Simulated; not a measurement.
# Ge2S4: results and run times by method

Ge2S4 has 6 atoms, and is taken here as neutral and with spin multiplicity 1. A run at the CCSD(T)/def2-SVP level (136 basis functions) needed 14 s, on 4 threads of an Arm Neoverse V2, building on an earlier run. Every run below took under a minute.

Neighbour distances: Ge–S 2.28 to 2.29 Å, S–S 2.10 Å. Single points, computed with an electronic-structure code. Settings: no search from other starts; started from an earlier run. Each run used 4 threads of an Arm Neoverse V2.

| Method | Basis | Energy (hartree) | Correlation energy (hartree) | HOMO–LUMO gap (eV) | Dipole (D) | Wall time | Notes |
| --- | --- | --- | --- | --- | --- | --- | --- |
| PBE-D4 | def2-TZVP (244 functions) | −5745.68402 | – | 1.81 | 1.25 | 3.5 s | also forces |
| r²SCAN-D4 | def2-TZVP (244 functions) | −5746.83099 | – | 2.03 | – | 8.0 s |  |
| BHLYP-D4 | def2-TZVP (244 functions) | −5746.91373 | – | 5.25 | – | 7.5 s |  |
| PBE0-D4 | def2-TZVP (244 functions) | −5745.88918 | – | 3.52 | – | 7.5 s |  |
| B2PLYP | def2-TZVP (244 functions) | −5745.70676 | – | – | – | 9.5 s | 38 frozen orbitals |
| CCSD(T) | def2-SVP (136 functions) | −5740.90426 | −0.99473 | – | – | 14 s | 38 frozen orbitals |

No ratio to PBE-D4/def2-TZVP is drawn for the higher levels, since the runs differ in settings.

The CCSD(T)/def2-SVP run was launched with `dft run in.yaml --threads 4 --pin off --events-out ev --progress --plain --max-ram 4787MiB`.

Each time is the wall time of a single run on a shared host, where other jobs can slow it. The program was a development build of December 2026, and later builds may differ in speed. The results hold for the settings shown, and need not be converged.
